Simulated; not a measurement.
B13P12 at 2 levels of theory: results, times and hardware

The system is a supercell of composition B13P12. A run at the HSE06 level (25 atoms, 1×1×1 shifted k mesh) took 22 s, on one NVIDIA H100 GPU and 4 threads of an AMD EPYC 7R13 (Zen 3). Every run below took under a minute.

Cell: 25 atoms, edges of 6.393, 6.393 and 9.589 Å, angles of 60°, 11.08 Å³ per atom. Single points with forces, populations and analysis of states, computed with an electronic-structure code. Settings: a 1×1×1 shifted k mesh; spin-polarised; symmetry off.

Method  Basis        Gap (eV)  Largest force (eV/Å)  Net moment (μB)  Wall time  Hardware
r²SCAN  PAW, 500 eV  0.72      0.411                 1.00             22 s       4 threads, AMD EPYC 7R13 (Zen 3)
HSE06   PAW, 420 eV  –         0.299                 –                22 s       1 × NVIDIA H100 + 4 threads, AMD EPYC 7R13 (Zen 3)

No ratio is drawn from the two times, since the runs differ in hardware and settings. At one k point in this cell, the results of HSE06 may be off.

The HSE06 run was launched with:
    dft run in.yaml --threads 4 --pin off --max-ram 61750MiB --runs-dir r --events-out ev --progress --plain --backend cuda --devices 0, --max-vram 37GiB

Each time is the wall time of a single run on a shared host, where other jobs can slow it. Other jobs may have used the GPU too. The program was a development build of December 2026, and later builds may differ in speed. With spin, its times can include a search for a lower state. Gaps lie between the cell's highest filled and lowest empty level on the k mesh. The 1×1×1 mesh is coarse, and a denser one would cost more. Results belong to these settings; their convergence is not shown here.
